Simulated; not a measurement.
# Timings for GaB63N64: PBE, HSE06 and more

The system is a supercell of composition GaB63N64 with a charge of −1 per cell. A run at the HSE06 level (128 atoms, 1×1×1 shifted k mesh) needed 53 s, on one NVIDIA H100 GPU and 4 threads of an AMD EPYC 7R13 (Zen 3), building on an earlier run.

Cell: 128 atoms, edges of 9.953, 9.953 and 12.991 Å, angles of 90°, 90° and 120°, 8.71 Å³ per atom. Single points with forces, computed with an electronic-structure code. Settings: spin-polarised; total moment held. Each one ran with one NVIDIA H100 GPU and 4 threads of an AMD EPYC 7R13 (Zen 3).

| Method | Basis | k mesh | Gap (eV) | Largest force (eV/Å) | Net moment (μB) | Wall time | Notes |
| --- | --- | --- | --- | --- | --- | --- | --- |
| PBE | PAW (an earlier set), 420 eV | 2×2×2 shifted | none | 0.162 | 1.00 | 22 s | started from an earlier run; also populations, field gradients and analysis of states |
| r²SCAN | PAW (an earlier set), 500 eV | 1×1×1 shifted | 0.16 | 0.218 | 1.00 | 4.6 s |  |
| HSE06 | PAW (an earlier set), 420 eV | 1×1×1 shifted | 0.39 | 0.231 | 1.00 | 53 s | started from an earlier run; also populations, field gradients and analysis of states |

No ratio to PBE is drawn for r²SCAN or HSE06, since the runs differ in settings. At one k point in this cell, the results of HSE06 may be off.

Times are wall-clock times, each measured once on a shared host, where other jobs can slow it. Other jobs may have used the GPU too. The program was a development build of December 2026, and later builds may differ in speed. With spin, its times can include a search for a lower state. Gaps lie between the cell's highest filled and lowest empty level on the k mesh. The 1×1×1 mesh is coarse, and a denser one would cost more. Results belong to these settings; their convergence is not shown here.
